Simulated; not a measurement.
# SbCl3 at 3 levels of theory: results, times and hardware

SbCl3 has 4 atoms, and is taken here as neutral and with spin multiplicity 3, which need not be its ground state. A run at the PBE0-D4/def2-TZVP level (161 basis functions) needed 11 s, on 4 threads of an Intel Xeon Platinum 8259CL (Cascade Lake).

Neighbour distances: Sb–Cl 2.36 Å. Single points, computed with an electronic-structure code. Settings: def2-TZVP (161 functions); unrestricted; no search from other starts; core potential. Each run used 4 threads of an Intel Xeon Platinum 8259CL (Cascade Lake).
- PBE-D4 (started from an earlier run): 4.6 s; energy −1620.31160 hartree
- r²SCAN-D4 (started from an earlier run): 9.5 s; energy −1620.86989 hartree
- PBE0-D4: 11 s; energy −1620.41897 hartree

No ratio to PBE-D4 is drawn for r²SCAN-D4 or PBE0-D4, because of different settings or a start from an earlier run.

The PBE0-D4 run was launched with `dft run in.yaml --threads 4 --pin off --events-out ev --progress --plain --max-ram 3916MiB`.

Times are wall-clock times, each measured once on a host shared with other jobs, which makes it rough. The times of the program are those of a development build of December 2026. The results hold for the settings shown, and need not be converged.
